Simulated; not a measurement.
# The cost of calculations on C2H5AlN2

C2H5AlN2 has 10 atoms, and is taken here with a charge of +1 and with spin multiplicity 2. A run at the r²SCAN/aug-cc-pVTZ level (349 basis functions) took 1.8 min, on 2 threads of an Arm Neoverse V1. Every run below took under five minutes.

Neighbour distances include: Al–N 1.77 Å, Al–C 1.88 Å, C–N 1.33 Å, C–C 1.22 Å. Single point, run with an electronic-structure code. Settings: aug-cc-pVTZ (349 functions); restricted open-shell. r²SCAN took 1.8 min on 2 threads of an Arm Neoverse V1. Result: energy −430.78795 hartree.

Another geometry was used too. Neighbour distances include: Al–N 1.71 Å, Al–C 1.88 Å, C–N 1.30 Å, C–C 1.24 Å. The geometry need not be a minimum. Single point with forces, run with an electronic-structure code. Settings: def2-mTZVP (113 functions); unrestricted; no search from other starts. RPBE took 2.5 s on 2 threads of an Arm Neoverse V1. Result: energy −430.88011 hartree.

The r²SCAN/aug-cc-pVTZ run was launched with `dft run in.yaml --threads 2 --pin off --events-out ev --progress --plain --max-ram 4352MiB`.

Times are wall-clock times, each measured once on a shared host, where other jobs can slow it. The program was a development build of December 2026, and later builds may differ in speed. Unless noted, its times include a search for a lower state from other starts. The results hold for the settings shown, and need not be converged.
